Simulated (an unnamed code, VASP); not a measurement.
# BeS at 3 levels of theory: results, times and hardware

The system is a periodic cell of composition BeS.

Cell: 64 atoms, space group F-43m, edges of 9.676 Å, angles of 90°, 14.15 Å³ per atom. Single points with forces, populations and analysis of states, computed with the unnamed code. Settings: a 1×1×1 shifted k mesh; no spin polarisation; symmetry off. Hardware for each run: 7 threads of an Arm Neoverse V2.

| Method | Basis | Gap (eV) | Largest force (eV/Å) | Wall time | Notes |
| --- | --- | --- | --- | --- | --- |
| PBEsol | PAW, 420 eV | 3.76 | 0.043 | 11 s | also stress |
| r²SCAN | PAW, 500 eV | 4.40 | 0.036 | 21 s |  |

No ratio is drawn from the two times, since the runs differ in settings.

The cell is the same as above. Single point with fields on a grid, computed with VASP 6.6.1. Settings: plane waves to 520 eV with PAW (Be, S); a 1×1×1 k mesh; no spin polarisation; HSE06 (PRECFOCK = Fast). Result: gap 4.05 eV, pressure 1.3 GPa.

HSE06 includes a first step with PBE.

Each step of the HSE06 run was launched with `mpirun -np 1 vasp_gam > vasp.out`.

Times are wall-clock times, each measured once on a host shared with other jobs, which makes it rough. Other jobs may have used the GPU too. The times of the unnamed code are those of a development build of December 2026. Gaps are read on the k mesh, which can miss the band edges. Results belong to these settings; their convergence is not shown here.
